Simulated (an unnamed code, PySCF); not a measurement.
# Timings for PNH: PBE, CCSD(T) and more

PNH has 3 atoms, and is taken here with a charge of +1 and with spin multiplicity 1. A run at the CCSD(T)/def2-QZVPP level (157 basis functions) took 18 s in the unnamed code, on 1 thread of an Intel Xeon Platinum 8259CL (Cascade Lake).

Neighbour distances: P–N 1.55 Å, P–H 1.45 Å. Single points, computed with the unnamed code.

| Method | Basis | Energy (hartree) | Correlation energy (hartree) | Wall time | Hardware | Notes |
| --- | --- | --- | --- | --- | --- | --- |
| BLYP | def2-QZVPP (157 functions) | −396.29315 | – | 6.5 s | 1 thread, Intel Xeon Platinum 8259CL (Cascade Lake) | unrestricted |
| PBE | def2-QZVPP (157 functions) | −396.06990 | – | 9.0 s | 1 thread, Intel Xeon Platinum 8259CL (Cascade Lake) | unrestricted |
| B97M-V | def2-QZVPP (157 functions) | −396.18049 | – | 22 s | 1 thread, Intel Xeon Platinum 8259CL (Cascade Lake) | unrestricted |
| r²SCAN | def2-QZVPP (157 functions) | −396.22200 | – | 16 s | 1 thread, Intel Xeon Platinum 8259CL (Cascade Lake) | unrestricted |
| HF | def2-QZVPP (157 functions) | −395.38612 | – | 22 s | 1 thread, Intel Xeon Platinum 8259CL (Cascade Lake) | unrestricted |
| B3LYP | def2-QZVPP (157 functions) | −396.30004 | – | 17 s | 1 thread, Intel Xeon Platinum 8259CL (Cascade Lake) | unrestricted |
| PBE0 | def2-QZVPP (157 functions) | −396.07950 | – | 14 s | 1 thread, Intel Xeon Platinum 8259CL (Cascade Lake) | unrestricted |
| ωB97M-V | def2-QZVPP (157 functions) | −396.24283 | – | 20 s | 1 thread, Intel Xeon Platinum 8259CL (Cascade Lake) | unrestricted |
| B2PLYP | def2-QZVPP (157 functions) | −396.12334 | – | 47 s | 1 thread, Intel Xeon Platinum 8259CL (Cascade Lake) | 6 frozen orbitals; unrestricted |
| RPA@PBE | 6-31G (24 functions) | −395.49548 | −0.33179 | 1.4 s | 1 thread, AMD EPYC 7R13 (Zen 3) | 6 frozen orbitals; unrestricted |
| CCSD(T) | def2-QZVPP (157 functions) | −395.74684 | −0.38332 | 18 s | 1 thread, Intel Xeon Platinum 8259CL (Cascade Lake) | 6 frozen orbitals |
| CCSDT(Q) | 6-31G (24 functions) | −395.42304 | −0.22401 | 0.94 s | 1 thread, AMD EPYC 7R13 (Zen 3) | 6 frozen orbitals |
| CCSDTQ | 6-31G (24 functions) | −395.42212 | −0.22310 | 12 s | 1 thread, AMD EPYC 7R13 (Zen 3) | 6 frozen orbitals |
| full CI | 6-31G (24 functions) | −395.42251 | – | 3.8 s | 1 × NVIDIA H100 + 2 threads, AMD EPYC 7R13 (Zen 3) | 6 frozen orbitals |

No ratio to PBE/def2-QZVPP is drawn for the higher levels, because of different hardware or settings or searches for a lower state. ⟨S²⟩ of the unrestricted determinant reaches 1.36, against 0.00 for a pure spin state. The T1 diagnostic reaches 0.096, so coupled cluster is less dependable here than usual.

Another geometry was used too. Neighbour distances: P–N 1.49 Å, P–H 1.44 Å. Single points, run with PySCF 2.14.0 (with in-house routines).

| Method | Basis | Energy (hartree) | Correlation energy (hartree) | HOMO–LUMO gap (eV) | Notes |
| --- | --- | --- | --- | --- | --- |
| HF | aug-cc-pVTZ (119 functions) | −395.32730 | – | 13.16 | density fitting |
| B97-2 | def2-TZVP (74 functions) | −396.26340 | – | 6.46 | density fitting |
| MP2 | aug-cc-pVTZ (119 functions) | −395.70294 | −0.37559 | – | 6 frozen orbitals |
| CCSD(T) | aug-cc-pVTZ (119 functions) | −395.72430 | −0.39694 | – | 6 frozen orbitals |

No ratio to HF/aug-cc-pVTZ is drawn for B97-2/def2-TZVP, MP2/aug-cc-pVTZ or CCSD(T)/aug-cc-pVTZ, since the runs differ in hardware or settings. MP2/aug-cc-pVTZ gives 95 % of the correlation energy of CCSD(T)/aug-cc-pVTZ.

The CCSD(T)/def2-QZVPP run was launched with `dft run in.yaml --threads 1 --pin off --events-out ev --progress --plain --max-ram 2393MiB`.

Each time is the wall time of a single run on a shared host, where other jobs can slow it. Other jobs may have used the GPU too. The times of the unnamed code are those of a development build of December 2026. Unless noted, its times include a search for a lower state from other starts. The results hold for the settings shown, and need not be converged.
